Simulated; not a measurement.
How long does r²SCAN take for Ga2BHO?

Ga2BHO has 5 atoms, and is taken here as neutral and with spin multiplicity 1. A run at the r²SCAN-D4/def2-SVP level (97 basis functions) finished in 1.1 s, on 2 threads of an Intel Xeon Platinum 8488C (Sapphire Rapids).

Neighbour distances: Ga–O 1.94 to 2.09 Å, Ga–B 2.23 Å, B–O 1.42 Å, B–H 1.24 Å. Single points, computed with an electronic-structure code. Each one ran with 2 threads of an Intel Xeon Platinum 8488C (Sapphire Rapids).

Method     Basis                    Energy (hartree)  HOMO–LUMO gap (eV)  Wall time  Notes
r²SCAN-D4  def2-SVP (97 functions)  −3949.76224       2.01                1.1 s      no search from other starts
HF         STO-3G (47 functions)    −3900.45506       –                   2.3 s

No cost ratio is given, since the runs differ in settings.

The r²SCAN-D4/def2-SVP run was launched with:
    dft run input.yaml --threads 2 --pin off --max-ram 4350MiB --events-out events.jsonl --progress --plain --runs-dir runs

Each time is the wall time of a single run on a shared host, where other jobs can slow it. The times of the program are those of a development build of December 2026. Unless noted, its times include a search for a lower state from other starts. Results belong to these settings; their convergence is not shown here.
